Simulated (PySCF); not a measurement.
# NaHCl: results and run times by method

NaHCl has 3 atoms, and is taken here with a charge of +1 and with spin multiplicity 1. A run at the B3LYP-D3(BJ)/def2-TZVP level (75 basis functions) needed 0.85 s in PySCF, on 1 thread of an Arm Neoverse N1. Every run below took under ten seconds.

Neighbour distances: Na–Cl 2.72 Å, Cl–H 1.29 Å. Single points, computed with PySCF 2.14.0 (with in-house routines). Settings: def2-TZVP (75 functions); density fitting. Hardware for each run: 1 thread of an Arm Neoverse N1.

| Method | Energy (hartree) | HOMO–LUMO gap (eV) | Wall time |
| --- | --- | --- | --- |
| BLYP-D3(BJ) | −622.91578 | 6.14 | 1.6 s |
| PBE-D3(BJ) | −622.61029 | 6.49 | 1.6 s |
| r²SCAN-D3(BJ) | −622.85803 | 7.78 | 3.0 s |
| HF | −621.78337 | 13.79 | 0.31 s |
| B3LYP-D3(BJ) | −622.94803 | 7.91 | 0.85 s |
| HSE06 | −622.69456 | 7.91 | 2.1 s |
| PBE0-D3(BJ) | −622.66462 | 8.63 | 0.83 s |

No ratio to PBE-D3(BJ) is drawn for the higher levels, because of different settings or a very short run.

Each time is the wall time of a single run on a shared host, where other jobs can slow it. The results hold for the settings shown, and need not be converged.
